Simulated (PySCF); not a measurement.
# C2H5ClS: results and run times by method

C2H5ClS (SMILES C1CS1.Cl) has 9 atoms, and is taken here as neutral and with spin multiplicity 1. An NMR calculation at the PBE0/pcSseg-2 level (228 basis functions) finished in 29 s in PySCF, on 1 thread of an Arm Neoverse V1. Every run below took under a minute.

Neighbour distances: C–S 1.82 Å, C–C 1.48 Å, Cl–H 1.34 Å, C–H 1.09 Å. No bond of normal length joins HCl and C2H4S, which come within 2.08 Å. TDDFT calculation with polarisability, computed with PySCF 2.14.0 (with in-house routines). Settings: def2-SVPD (134 functions); density fitting. CAM-B3LYP (6 singlets and 2 triplets) took 15 s on 1 thread of an Arm Neoverse V1. Result: lowest singlet excitation 5.22 eV, HOMO–LUMO gap 9.30 eV.

The geometry is the same as above. NMR calculation with field gradients, run with PySCF 2.14.0 (with in-house routines). Settings: pcSseg-2 (228 functions); density fitting. PBE0 took 29 s on 1 thread of an Arm Neoverse V1. Result: mean C shielding 161.2 ppm, mean H shielding 27.91 ppm, HOMO–LUMO gap 6.95 eV.

Times are wall-clock times, each measured once on a shared host, where other jobs can slow it. Results belong to these settings; their convergence is not shown here.
